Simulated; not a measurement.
The cost of calculations on C4H7BO3

C4H7BO3 (SMILES CC12[BH2-][O+]1C(=O)OC2) has 15 atoms, and is taken here as neutral and with spin multiplicity 1. A run at the r²SCAN-D4/def2-SVP level (147 basis functions) finished in 5.1 s, on 2 threads of an Intel Xeon at 2.5 GHz (Skylake/Cascade Lake).

Neighbour distances include: C–O 1.18 to 1.46 Å, B–O 1.64 Å, C–C 1.51 to 1.53 Å, B–C 1.56 Å. Single points, computed with an electronic-structure code. Each one ran with 2 threads of an Intel Xeon at 2.5 GHz (Skylake/Cascade Lake).

Method     Basis                     Energy (hartree)  HOMO–LUMO gap (eV)  Wall time  Notes
r²SCAN-D4  def2-SVP (147 functions)  −406.61354        6.60                5.1 s      no search from other starts
HF         STO-3G (47 functions)     −399.62014        –                   0.79 s

No ratio is drawn from the two times, since the runs differ in settings.

The r²SCAN-D4/def2-SVP run was launched with:
    dft run input.yaml --threads 2 --pin off --max-ram 5220MiB --events-out events.jsonl --progress --plain --runs-dir runs

Each time is the wall time of a single run on a host shared with other jobs, which makes it rough. The program was a development build of December 2026, and later builds may differ in speed. Unless noted, its times include a search for a lower state from other starts. Results belong to these settings; their convergence is not shown here.
